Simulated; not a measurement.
# Timings for ScInSb2: PBEsol and r²SCAN

The system is a crystal of composition ScInSb2. A relaxation of cell and atoms at the r²SCAN level (4 atoms, 6×6×6 k mesh) needed 59 s, on 2 threads of an Intel Xeon Platinum 8375C (Ice Lake). Every run below took under ten minutes.

Starting cell: 4 atoms, space group R3m, edges of 8.074 Å, angles of 33.5°, 35.68 Å³ per atom. Relaxation of cell and atoms, run with an electronic-structure code. Settings: plane waves to 500 eV with PAW; a 6×6×6 k mesh; no spin polarisation. r²SCAN took 59 s on 2 threads of an Intel Xeon Platinum 8375C (Ice Lake). Result: relaxed volume 35.65 Å³/atom, gap 0.84 eV.

Starting cell: 4 atoms, space group R3m, edges of 8.004 Å, angles of 33.5°, 34.85 Å³ per atom. Relaxation of cell and atoms, run with an electronic-structure code. Further output: fields on a grid. Settings: plane waves to 420 eV with PAW; a 12×12×12 k mesh; no spin polarisation. PBEsol took 6.5 min on 2 threads of an Arm Neoverse N1. Result: relaxed volume 34.82 Å³/atom, gap 0.55 eV.

The r²SCAN run was launched with `dft run input.yaml --threads 2 --pin off --max-ram 5120MiB --backend cpu --events-out ev --progress --plain --runs-dir out`.

Times are wall-clock times, each measured once on a host shared with other jobs, which makes it rough. The program was a development build of December 2026, and later builds may differ in speed. Gaps are read on the k mesh, which can miss the band edges. Results belong to these settings; their convergence is not shown here.
